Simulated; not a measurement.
# C2H4ClGa at 2 levels of theory: results, times and hardware

C2H4ClGa (SMILES C=[CH][GaH][Cl]) has 8 atoms, and is taken here as neutral and with spin multiplicity 3, which need not be its ground state. A run at the PBE0/def2-TZVPD level (210 basis functions) needed 16 s, on 2 threads of an Arm Neoverse V1. Every run below took under a minute.

Neighbour distances include: Ga–Cl 2.17 Å, Ga–C 1.94 Å, C–C 1.34 Å, Ga–H 1.55 Å. Single point, run with an electronic-structure code. Settings: def2-TZVPD (210 functions); unrestricted. PBE0 took 16 s on 2 threads of an Arm Neoverse V1. Result: energy −2463.09677 hartree.

Another geometry was used too. Neighbour distances include: Ga–Cl 2.08 Å, Ga–C 2.02 Å, C–C 1.33 Å, Ga–H 1.58 Å. Single point, computed with an electronic-structure code. Settings: def2-SVP (98 functions); unrestricted; no search from other starts. r²SCAN-D4 took 4.5 s on 2 threads of an Arm Neoverse V1. Result: energy −2463.01383 hartree.

The PBE0/def2-TZVPD run was launched with `dft run input.yaml --threads 2 --pin off --max-ram 4350MiB --events-out events.jsonl --progress --plain --runs-dir runs`.

Times are wall-clock times, each measured once on a host shared with other jobs, which makes it rough. The times of the program are those of a development build of December 2026. Unless noted, its times include a search for a lower state from other starts. Results belong to these settings; their convergence is not shown here.
